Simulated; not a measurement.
C3H7FGe: results and run times by method

C3H7FGe (SMILES C[C]([GeH3])=CF) has 12 atoms, and is taken here as neutral and with spin multiplicity 1. A run at the CCSD(T)/def2-TZVPP level (270 basis functions) finished in 6.5 min, on 4 threads of an Arm Neoverse V1. Every run below took under ten minutes.

Neighbour distances include: Ge–C 1.94 Å, C–F 1.34 Å, C–C 1.32 to 1.50 Å, Ge–H 1.54 Å. Single points, computed with an electronic-structure code. Hardware for each run: 4 threads of an Arm Neoverse V1.

Method     Basis                       Energy (hartree)  Correlation energy (hartree)  HOMO–LUMO gap (eV)  Dipole (D)  Wall time  Notes
PBE-D4     def2-TZVPP (270 functions)  −2294.86354       –                             5.36                0.68        3.1 s      also forces
r²SCAN-D4  def2-TZVPP (270 functions)  −2295.30983       –                             5.79                0.74        6.5 s      also forces
PBE0-D4    def2-TZVPP (270 functions)  −2294.93414       –                             7.56                –           4.0 s
ωB97M-V    def2-TZVPP (270 functions)  −2295.22279       –                             11.88               0.83        15 s       also forces
ωB97X-V    def2-TZVPP (270 functions)  −2295.17468       –                             12.11               –           11 s
B2PLYP     def2-TZVPP (270 functions)  −2294.89693       –                             –                   –           7.5 s      13 frozen orbitals
MP2        def2-QZVPP (527 functions)  −2293.91842       −1.32782                      –                   –           36 s       13 frozen orbitals
CCSD(T)    def2-TZVPP (270 functions)  −2293.62410       −1.08518                      –                   –           6.5 min    13 frozen orbitals

At the same numerical settings on the same kind of machine, r²SCAN-D4/def2-TZVPP took about 2.1 times as long as PBE-D4/def2-TZVPP, and ωB97M-V/def2-TZVPP about 4.8 times. No ratio to PBE-D4/def2-TZVPP is drawn for the other higher levels, since the runs differ in settings.

The CCSD(T)/def2-TZVPP run was launched with:
    dft run in.yaml --threads 4 --pin off --events-out ev --progress --plain --max-ram 10444MiB

Each time is the wall time of a single run on a shared host, where other jobs can slow it. The program was a development build of December 2026, and later builds may differ in speed. Unless noted, its times include a search for a lower state from other starts. Results belong to these settings; their convergence is not shown here.
